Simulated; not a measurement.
# BGeSi2H9 at 11 levels of theory: results, times and hardware

BGeSi2H9 (SMILES B[SiH2][GeH2][SiH3]) has 13 atoms, and is taken here as neutral and with spin multiplicity 1. A run at the CCSD(T)/def2-TZVPP level (289 basis functions) took 5.7 min, on 4 threads of an Arm Neoverse V1.

Neighbour distances include: Ge–Si 2.38 to 2.40 Å, B–Si 1.98 Å, Ge–H 1.54 Å, Si–H 1.49 Å. Single points, run with an electronic-structure code. Each run used 4 threads of an Arm Neoverse V1.

| Method | Basis | Energy (hartree) | Correlation energy (hartree) | HOMO–LUMO gap (eV) | Dipole (D) | Wall time | Notes |
| --- | --- | --- | --- | --- | --- | --- | --- |
| BLYP-D4 | def2-TZVPP (289 functions) | −2686.27092 | – | 3.33 | – | 3.1 s |  |
| revPBE-D4 | def2-TZVPP (289 functions) | −2685.97329 | – | 3.39 | – | 3.1 s |  |
| B97M-V | def2-TZVPP (289 functions) | −2685.71403 | – | 3.79 | – | 15 s |  |
| r²SCAN-D4 | def2-TZVPP (289 functions) | −2686.15274 | – | 3.83 | 0.08 | 7.5 s | also forces |
| HSE06-D4 | def2-TZVPP (289 functions) | −2685.67725 | – | 4.48 | – | 6.0 s |  |
| PBE0-D4 | def2-TZVPP (289 functions) | −2685.69370 | – | 5.24 | – | 5.5 s |  |
| r²SCAN0-D4 | def2-TZVPP (289 functions) | −2686.12838 | – | 5.54 | – | 8.5 s |  |
| B2PLYP | def2-TZVPP (289 functions) | −2685.58388 | – | – | – | 9.0 s | 20 frozen orbitals |
| MP2 | def2-QZVPP (556 functions) | −2684.12047 | −0.90927 | – | – | 41 s | 20 frozen orbitals |
| RPA@PBE | def2-TZVPP (289 functions) | −2684.23499 | −1.15720 | – | – | 8.0 s | 20 frozen orbitals |
| CCSD(T) | def2-TZVPP (289 functions) | −2683.86518 | −0.71488 | – | – | 5.7 min | 20 frozen orbitals |

On like hardware and at like settings, B2PLYP/def2-TZVPP took about 2.9 times as long as BLYP-D4/def2-TZVPP, RPA@PBE/def2-TZVPP about 2.6 times and CCSD(T)/def2-TZVPP about 110 times. No ratio to BLYP-D4/def2-TZVPP is drawn for r²SCAN-D4/def2-TZVPP or MP2/def2-QZVPP, since the runs differ in settings.

The CCSD(T)/def2-TZVPP run was launched with `dft run in.yaml --threads 4 --pin off --events-out ev --progress --plain --max-ram 10444MiB`.

Each time is the wall time of a single run on a host shared with other jobs, which makes it rough. The program was a development build of December 2026, and later builds may differ in speed. Unless noted, its times include a search for a lower state from other starts. Results belong to these settings; their convergence is not shown here.
